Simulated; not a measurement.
# C34H34O8S4Si2: results and run times by method

C34H34O8S4Si2 has 82 atoms, and is taken here with a charge of +1 and with spin multiplicity 2. A run at the PBE0-D4/def2-SVP level (866 basis functions) finished in 22 s, on one NVIDIA H100 GPU and 4 threads of an AMD EPYC 7R13 (Zen 3). Every run below took under a minute.

Neighbour distances include: C–S 1.76 to 1.77 Å, Si–C 1.84 to 1.89 Å, C–O 1.36 to 1.43 Å, C–C 1.24 to 1.52 Å. Single points, computed with an electronic-structure code. Settings: unrestricted; density fitting. Each run used one NVIDIA H100 GPU and 4 threads of an AMD EPYC 7R13 (Zen 3).

| Method | Basis | Energy (hartree) | Wall time | Notes |
| --- | --- | --- | --- | --- |
| PBE-D4 | def2-SVP (866 functions) | −4084.13838 | 14 s | no search from other starts; started from an earlier run |
| CAM-B3LYP | 6-31G (524 functions) | −4087.46483 | 33 s | also forces |
| PBE0-D4 | def2-SVP (866 functions) | −4084.39563 | 22 s | no search from other starts |

No ratio to PBE-D4/def2-SVP is drawn for CAM-B3LYP/6-31G or PBE0-D4/def2-SVP, since the runs differ in settings.

The PBE0-D4/def2-SVP run was launched with `dft run in.yaml --threads 4 --pin off --events-out ev --progress --plain --max-ram 66560MiB --backend cuda --devices 0, --max-vram 37GiB`.

Times are wall-clock times, each measured once on a shared host, where other jobs can slow it. Other jobs may have used the GPU too. The times of the program are those of a development build of December 2026. Unless noted, its times include a search for a lower state from other starts. Results belong to these settings; their convergence is not shown here.
